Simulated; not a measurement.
# CHBrFSi at 2 levels of theory: results, times and hardware

CHBrFSi (SMILES F[C-]=[SiH]Br) has 5 atoms, and is taken here with a charge of −1 and with spin multiplicity 1. A run at the r²SCAN-D4/def2-SVPD level (116 basis functions) took 2.1 s, on 2 threads of an Arm Neoverse V2.

Neighbour distances: Si–Br 2.39 Å, Si–C 1.74 Å, C–F 1.45 Å, Si–H 1.48 Å. Single points, run with an electronic-structure code. Hardware for each run: 2 threads of an Arm Neoverse V2.
- r²SCAN-D4 (def2-SVPD, 116 functions; no search from other starts): 2.1 s; energy −3001.55731 hartree
- HF (STO-3G, 38 functions): 0.14 s; energy −2966.01133 hartree

No cost ratio is given, since the runs differ in settings.

The r²SCAN-D4/def2-SVPD run was launched with `dft run input.yaml --threads 2 --pin off --max-ram 4350MiB --events-out events.jsonl --progress --plain --runs-dir runs`.

Each time is the wall time of a single run on a host shared with other jobs, which makes it rough. The program was a development build of December 2026, and later builds may differ in speed. Unless noted, its times include a search for a lower state from other starts. Results belong to these settings; their convergence is not shown here.
